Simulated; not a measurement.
# Si2N2H7Cl: results and run times by method

Si2N2H7Cl (SMILES N[SiH](Cl)N[SiH3]) has 12 atoms, and is taken here as neutral and with spin multiplicity 3, which need not be its ground state. A run at the PBE0/def2-SVPD level (171 basis functions) needed 11 s, on 2 threads of an Intel Xeon Platinum 8488C (Sapphire Rapids). Every run below took under a minute.

Neighbour distances: Si–Cl 2.11 Å, Si–N 1.72 to 1.76 Å, Si–H 1.50 to 1.51 Å, N–H 1.02 Å. Single point, run with an electronic-structure code. Settings: def2-SVPD (171 functions); unrestricted. PBE0 took 11 s on 2 threads of an Intel Xeon Platinum 8488C (Sapphire Rapids). Result: energy −1151.89104 hartree.

Another geometry was used too. Neighbour distances: Si–Cl 2.02 Å, Si–N 1.72 to 1.74 Å, Si–H 1.46 to 1.47 Å, N–H 1.01 Å. Single point, run with an electronic-structure code. Settings: def2-SVP (117 functions); unrestricted; no search from other starts. r²SCAN-D4 took 3.6 s on 2 threads of an Intel Xeon Platinum 8488C (Sapphire Rapids). Result: energy −1152.24552 hartree.

The PBE0/def2-SVPD run was launched with `dft run input.yaml --threads 2 --pin off --max-ram 5220MiB --events-out events.jsonl --progress --plain --runs-dir runs`.

Times are wall-clock times, each measured once on a host shared with other jobs, which makes it rough. The program was a development build of December 2026, and later builds may differ in speed. Unless noted, its times include a search for a lower state from other starts. Results belong to these settings; their convergence is not shown here.
